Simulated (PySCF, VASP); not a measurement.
# C2HClFGa: results and run times by method

The system is C2HClFGa in a periodic box. A run at the G₀W₀@PBE0 level (6 atoms, 1×1×1 k mesh) finished in 79 s in PySCF, on 2 threads of an AMD EPYC 7R43 (Zen 3), building on an earlier run.

Cell: 6 atoms, edges of 14.000, 12.000 and 14.000 Å, angles of 90°. Single points, run with PySCF 2.14.0. Settings: Gaussian basis pob-tzvp-rev2 (all-electron); a 1×1×1 k mesh; no spin polarisation; integrals read from an earlier run. Hardware for each run: 2 threads of an AMD EPYC 7R43 (Zen 3).

| Method | Gap (eV) | Correlation energy (eV/atom) | Wall time | Notes |
| --- | --- | --- | --- | --- |
| RPA@PBE | – | −5.524 | 81 s | 17 frozen bands; time includes a second solve with a finite-size correction |
| G₀W₀@PBE0 | 11.70 | – | 79 s | 17 frozen bands |

No ratio is drawn from the two times, because of a start from an earlier run. The 11.70 eV of G₀W₀@PBE0 is a quasiparticle gap; its starting point has 7.29 eV.

The cell is the same as above. Single point with forces, stress and fields on a grid, computed with VASP 6.6.1. Settings: plane waves to 520 eV with PAW (C, Cl, F, Ga_d, H); a 1×1×1 k mesh; no spin polarisation. PBE result: gap 5.04 eV, largest force 1.150 eV/Å.

The forces show that the atoms are well away from equilibrium.

The G₀W₀@PBE0 run was launched with `OMP_NUM_THREADS=2 python -u run.py > log`.

Each time is the wall time of a single run on a host shared with other jobs, which makes it rough. Gaps lie between the cell's highest filled and lowest empty level on the k mesh. The results hold for the settings shown, and need not be converged.
